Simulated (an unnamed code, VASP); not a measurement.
# HgBr2: results and run times by method

The system is a periodic cell of composition HgBr2. A relaxation of cell and atoms at the r²SCAN+rVV10 level (9 atoms, 6×6×4 k mesh) needed 3.1 min in the unnamed code, on 2 threads of an AMD EPYC 7R13 (Zen 3).

Starting cell: 9 atoms, edges of 6.989, 6.989 and 6.418 Å, angles of 90°, 90° and 120°, 30.16 Å³ per atom. Relaxation of cell and atoms, computed with the unnamed code. Settings: plane waves to 500 eV with PAW; a 6×6×4 k mesh; no spin polarisation. r²SCAN+rVV10 took 3.1 min on 2 threads of an AMD EPYC 7R13 (Zen 3). Result: relaxed volume 29.33 Å³/atom, gap 1.98 eV.

Another cell: 9 atoms, space group P3, edges of 7.184, 7.184 and 6.827 Å, angles of 90°, 90° and 120°, 33.90 Å³ per atom. Single point with forces, stress and fields on a grid, computed with VASP 6.6.1. Settings: plane waves to 500 eV with PAW (Br, Hg); a 5×5×4 k mesh; no spin polarisation; RPBE. Result: gap 1.77 eV, pressure 1.6 GPa, largest force 0.138 eV/Å.

The r²SCAN+rVV10 run was launched with `dft run input.yaml --threads 2 --pin off --max-ram 20275MiB --backend cpu --events-out ev --progress --plain --runs-dir out`.

Each time is the wall time of a single run on a shared host, where other jobs can slow it. The unnamed code was a development build of December 2026, and later builds may differ in speed. Gaps are read on the k mesh, which can miss the band edges. The results hold for the settings shown, and need not be converged.
